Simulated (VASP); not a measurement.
# What PBE and r²SCAN cost for Ba2Ir4B4

The system is a slab of composition Ba2Ir4B4. A run at the r²SCAN level (10 atoms, 4×3×1 k mesh) needed 23 min in VASP, with 1 MPI rank on an Intel Xeon Platinum 8375C (Ice Lake).

Cell: 10 atoms, edges of 5.431, 6.215 and 16.522 Å, angles of 90°, 90° and 64.4°. Single point with forces and stress, computed with VASP 6.6.1. Settings: plane waves to 460 eV with PAW (B, Ba_sv, Ir); a 4×3×1 k mesh; no spin polarisation. r²SCAN took 23 min with 1 MPI rank on an Intel Xeon Platinum 8375C (Ice Lake). Result: no gap, largest force 3.898 eV/Å.

The forces show that the atoms are well away from equilibrium. The time of r²SCAN includes a first step with PBE, which took 6.2 min.

Another structure of this composition: 10 atoms, edges of 3.908, 3.825 and 21.469 Å, angles of 90°, 90° and 89.9°. Single point with forces and stress, computed with VASP 6.6.1. Settings: plane waves to 420 eV with PAW (B, Ba_sv, Ir); a 4×4×1 k mesh; no spin polarisation. PBE took 4.7 min with 1 MPI rank on an Intel Xeon Platinum 8259CL (Cascade Lake). Result: no gap, largest force 6.175 eV/Å.

The forces show that the atoms are well away from equilibrium.

Each step of the r²SCAN run was launched with `mpirun -np 1 vasp_std > vasp.out`.

Times are wall-clock times, each measured once on a host shared with other jobs, which makes it rough. The results hold for the settings shown, and need not be converged.
